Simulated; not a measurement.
# How long does CCSD(T) take for CH5FMoN2?

CH5FMoN2 (SMILES [CH3][Mo](=[NH])(=[NH])[F]) has 10 atoms, and is taken here as neutral and with spin multiplicity 1. A run at the CCSD(T)/def2-TZVPP level (250 basis functions) needed 6.2 min, on 4 threads of an Arm Neoverse V1. Every run below took under ten minutes.

Neighbour distances include: Mo–F 1.87 Å, Mo–N 1.72 Å, Mo–C 2.10 Å, N–H 1.01 Å. Single points, computed with an electronic-structure code. Settings: core potential. Each run used 4 threads of an Arm Neoverse V1.

| Method | Basis | Energy (hartree) | Correlation energy (hartree) | HOMO–LUMO gap (eV) | Dipole (D) | Wall time | Notes |
| --- | --- | --- | --- | --- | --- | --- | --- |
| LDA | def2-TZVPP (250 functions) | −316.86664 | – | 3.94 | – | 1.5 s |  |
| BLYP-D4 | def2-TZVPP (250 functions) | −318.83210 | – | 3.96 | – | 2.9 s |  |
| B97M-V | def2-TZVPP (250 functions) | −318.82492 | – | 4.46 | – | 11 s |  |
| r²SCAN-D4 | def2-TZVPP (250 functions) | −318.79734 | – | 4.36 | 2.37 | 5.5 s | also forces |
| HSE06-D4 | def2-TZVPP (250 functions) | −318.57258 | – | 5.39 | – | 3.6 s |  |
| PBE0-D4 | def2-TZVPP (250 functions) | −318.58527 | – | 6.17 | – | 3.2 s |  |
| r²SCAN0-D4 | def2-TZVPP (250 functions) | −318.68240 | – | 6.42 | – | 6.0 s |  |
| PBE-QIDH | def2-TZVPP (250 functions) | −318.48636 | – | – | – | 7.5 s | 4 frozen orbitals |
| MP2 | def2-QZVPP (459 functions) | −318.35706 | −1.58214 | – | – | 32 s | 4 frozen orbitals |
| RPA@PBE | def2-TZVPP (250 functions) | −318.80092 | −2.12226 | – | – | 7.0 s | 4 frozen orbitals |
| CCSD(T) | def2-TZVPP (250 functions) | −318.25106 | −1.49289 | – | – | 6.2 min | 4 frozen orbitals |

With matching settings and hardware, PBE-QIDH/def2-TZVPP took about 5.0 times as long as LDA/def2-TZVPP, RPA@PBE/def2-TZVPP about 4.7 times and CCSD(T)/def2-TZVPP about 250 times. No ratio to LDA/def2-TZVPP is drawn for r²SCAN-D4/def2-TZVPP or MP2/def2-QZVPP, since the runs differ in settings.

Neighbour distances at the start include: Mo–F 1.88 Å, Mo–N 1.74 Å, Mo–C 2.11 Å, N–H 1.03 Å. Geometry optimisations, computed with an electronic-structure code. Settings: core potential.

| Method | Basis | Energy (hartree) | Dipole (D) | Wall time | Hardware |
| --- | --- | --- | --- | --- | --- |
| r²SCAN-D4 | def2-SVP (112 functions) | −318.46739 | 2.44 | 34 s | 1 thread, AMD EPYC 9R14 (Zen 4) |
| PBE0-D4 | def2-TZVP (194 functions) | −318.57699 | 2.56 | 24 s | 4 threads, Arm Neoverse V1 |

No cost ratio is given, since the runs differ in hardware and settings.

The CCSD(T)/def2-TZVPP run was launched with `dft run in.yaml --threads 4 --pin off --events-out ev --progress --plain --max-ram 10444MiB`.

Times are wall-clock times, each measured once on a shared host, where other jobs can slow it. The times of the program are those of a development build of December 2026. Unless noted, its times include a search for a lower state from other starts. The results hold for the settings shown, and need not be converged.
